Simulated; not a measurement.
# WHCl2F3 at 2 levels of theory: results, times and hardware

WHCl2F3 has 7 atoms, and is taken here as neutral and with spin multiplicity 1. A geometry optimisation at the BHLYP-D4/def2-SVP level (115 basis functions) needed 42 s, on 2 threads of an Intel Xeon Platinum 8488C (Sapphire Rapids). Every run below took under a minute.

Neighbour distances at the start: W–Cl 2.39 Å, W–F 1.85 Å, W–H 1.72 Å. Geometry optimisations, computed with an electronic-structure code. Settings: def2-SVP (115 functions); core potential.
- r²SCAN-D4: 44 s on 4 threads of an Arm Neoverse V1; energy −1287.15787 hartree, dipole 1.24 D
- BHLYP-D4: 42 s on 2 threads of an Intel Xeon Platinum 8488C (Sapphire Rapids); energy −1287.01045 hartree, dipole 1.59 D

No cost ratio is given, since the runs differ in hardware.

The BHLYP-D4 run was launched with `dft run input.yaml --threads 2 --pin off --max-ram 3072MiB --backend cpu --events-out ev --progress --plain --runs-dir out`.

Each time is the wall time of a single run on a host shared with other jobs, which makes it rough. The times of the program are those of a development build of December 2026. Unless noted, its times include a search for a lower state from other starts. Results belong to these settings; their convergence is not shown here.
